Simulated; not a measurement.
B2H2OF at 6 levels of theory: results, times and hardware

B2H2OF has 6 atoms, and is taken here as neutral and with spin multiplicity 2. A run at the CCSD(T)/def2-TZVPP level (152 basis functions) needed 82 s, on 2 threads of an Arm Neoverse V1.

Neighbour distances: B–F 1.30 Å, B–O 1.30 to 1.48 Å, B–B 1.87 Å, B–H 1.20 Å. Single points, run with an electronic-structure code. Settings: def2-TZVPP (152 functions); unrestricted. Each run used 2 threads of an Arm Neoverse V1.

Method     Energy (hartree)  Correlation energy (hartree)  Wall time  Notes
PBE-D4     −225.84853        –                             2.0 s
r²SCAN-D4  −225.99552        –                             4.9 s
B3LYP-D4   −226.11878        –                             2.5 s
PBE0-D4    −225.85725        –                             2.7 s
ωB97M-V    −226.03098        –                             8.5 s
CCSD(T)    −225.68518        −0.70268                      82 s       4 frozen orbitals

No ratio to PBE-D4 is drawn for the higher levels, because of different settings or searches for a lower state.

The CCSD(T) run was launched with:
    dft run in.yaml --threads 2 --pin off --events-out ev --progress --plain --max-ram 4352MiB

Each time is the wall time of a single run on a shared host, where other jobs can slow it. The program was a development build of December 2026, and later builds may differ in speed. Unless noted, its times include a search for a lower state from other starts. Results belong to these settings; their convergence is not shown here.
